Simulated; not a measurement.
# The cost of calculations on C4H2Cl2F2

C4H2Cl2F2 (SMILES C=C(Cl)C(F)=C(F)Cl) has 10 atoms, and is taken here as neutral and with spin multiplicity 1. A run at the CCSD(T)/def2-SVP level (130 basis functions) needed 36 s, on 2 threads of an Intel Xeon at 2.7 GHz. Every run below took under a minute.

Neighbour distances: C–Cl 1.71 to 1.74 Å, C–F 1.33 to 1.35 Å, C–C 1.35 to 1.46 Å, C–H 1.10 Å. Single points, computed with an electronic-structure code. Each one ran with 2 threads of an Intel Xeon at 2.7 GHz.

| Method | Basis | Energy (hartree) | Correlation energy (hartree) | Wall time | Notes |
| --- | --- | --- | --- | --- | --- |
| MP2 | def2-TZVPP (298 functions) | −1272.09481 | −1.50069 | 23 s | 16 frozen orbitals |
| CCSD(T) | def2-SVP (130 functions) | −1271.09527 | −1.24272 | 36 s | 16 frozen orbitals |

No ratio is drawn from the two times, since the runs differ in settings.

Another geometry was used too. Neighbour distances: C–Cl 1.70 to 1.73 Å, C–F 1.34 to 1.35 Å, C–C 1.33 to 1.45 Å, C–H 1.07 to 1.08 Å. Single point, run with an electronic-structure code. Settings: def2-SVP (130 functions); no search from other starts. r²SCAN-D4 took 3.9 s on 2 threads of an Intel Xeon at 2.7 GHz. Result: energy −1272.85905 hartree.

The CCSD(T)/def2-SVP run was launched with `dft run input.yaml --threads 2 --pin off --max-ram 4350MiB --events-out events.jsonl --progress --plain --runs-dir runs`.

Each time is the wall time of a single run on a shared host, where other jobs can slow it. The program was a development build of December 2026, and later builds may differ in speed. Unless noted, its times include a search for a lower state from other starts. Results belong to these settings; their convergence is not shown here.
